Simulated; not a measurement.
What PBEsol and HSE06 cost for Ba7BeSn8O24

The system is a supercell of composition Ba7BeSn8O24. A run at the HSE06 level (40 atoms, 1×1×1 shifted k mesh) needed 33 s, on one NVIDIA H100 GPU and 2 threads of an AMD EPYC 7R13 (Zen 3). Every run below took under five minutes.

Cell: 40 atoms, edges of 8.244 Å, angles of 90°, 14.01 Å³ per atom. Single point with forces, populations and analysis of states, run with an electronic-structure code. Settings: plane waves to 420 eV with PAW; a 1×1×1 shifted k mesh; no spin polarisation; symmetry off. HSE06 took 33 s on one NVIDIA H100 GPU and 2 threads of an AMD EPYC 7R13 (Zen 3). Result: gap 4.13 eV, largest force 0.133 eV/Å.

Starting cell: 40 atoms, edges of 8.244 Å, angles of 90°, 14.01 Å³ per atom. Its atoms' positions may differ from those above. Relaxation of the atoms, computed with an electronic-structure code. Further output: populations. Settings: plane waves to 420 eV with PAW; a 1×1×1 shifted k mesh; no spin polarisation; symmetry off. PBEsol took 62 s on one NVIDIA H100 GPU and 2 threads of an AMD EPYC 7R13 (Zen 3). Result: gap 2.42 eV.

The HSE06 run was launched with:
    dft run in.yaml --threads 2 --pin off --max-ram 20900MiB --runs-dir r --events-out ev --progress --plain --backend cuda --devices 0, --max-vram 18GiB

Each time is the wall time of a single run on a shared host, where other jobs can slow it. Other jobs may have used the GPU too. The program was a development build of December 2026, and later builds may differ in speed. Gaps lie between the cell's highest filled and lowest empty level on the k mesh. The 1×1×1 mesh is coarse, and a denser one would cost more. The results hold for the settings shown, and need not be converged.
